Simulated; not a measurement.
# Timings for Si3H3F2: HF and r²SCAN

Si3H3F2 (SMILES F[SiH](F)[Si].[SiH2]) has 8 atoms, and is taken here as neutral and with spin multiplicity 2. A run at the r²SCAN-D4/def2-SVP level (97 basis functions) needed 3.6 s, on 2 threads of an Intel Xeon 6975P-C (Granite Rapids). Every run below took under ten seconds.

Neighbour distances: Si–Si 2.28 Å, Si–F 1.63 to 1.64 Å, Si–H 1.47 to 1.50 Å. No bond of normal length joins Si2HF2 and SiH2, which come within 2.73 Å. Single points, run with an electronic-structure code. Settings: unrestricted. Each run used 2 threads of an Intel Xeon 6975P-C (Granite Rapids).
- r²SCAN-D4 (def2-SVP, 97 functions; no search from other starts): 3.6 s; energy −1069.30087 hartree
- HF (STO-3G, 40 functions): 1.9 s; energy −1054.45940 hartree

No cost ratio is given, since the runs differ in settings. ⟨S²⟩ of the unrestricted determinant reaches 0.92, against 0.75 for a pure spin state.

The r²SCAN-D4/def2-SVP run was launched with `dft run input.yaml --threads 2 --pin off --max-ram 4350MiB --events-out events.jsonl --progress --plain --runs-dir runs`.

Each time is the wall time of a single run on a host shared with other jobs, which makes it rough. The program was a development build of December 2026, and later builds may differ in speed. Unless noted, its times include a search for a lower state from other starts. The results hold for the settings shown, and need not be converged.
